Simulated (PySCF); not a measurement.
# C4H9BClF at 3 levels of theory: results, times and hardware

C4H9BClF (SMILES CC(C)(BCl)CF) has 16 atoms, and is taken here as neutral and with spin multiplicity 1. An NMR calculation at the PBE0/pcSseg-1 level (171 basis functions) needed 27 s in PySCF, on 1 thread of an AMD EPYC 7B13 (Zen 3).

Neighbour distances include: B–Cl 1.69 Å, C–F 1.38 Å, C–C 1.53 to 1.54 Å, B–C 1.61 Å. NMR calculations with field gradients, computed with PySCF 2.14.0 (with in-house routines). Settings: density fitting. Each one ran with 1 thread of an AMD EPYC 7B13 (Zen 3).

| Method | Basis | Mean C shielding (ppm) | Mean H shielding (ppm) | HOMO–LUMO gap (eV) | Wall time | Notes |
| --- | --- | --- | --- | --- | --- | --- |
| PBE0 | pcSseg-1 (171 functions) | 141.2 | 29.13 | 6.83 | 27 s | also fields on a grid |
| X3LYP | 6-31++G** (184 functions) | 150.1 | 29.33 | 6.52 | 24 s | continuum solvent, tetrahydrofuran |
| ωB97X | 6-311+G(2d,p) (251 functions) | 147.4 | 29.58 | 11.39 | 48 s |  |

No ratio to PBE0/pcSseg-1 is drawn for X3LYP/6-31++G** or ωB97X/6-311+G(2d,p), since the runs differ in settings.

Times are wall-clock times, each measured once on a shared host, where other jobs can slow it. Results belong to these settings; their convergence is not shown here.
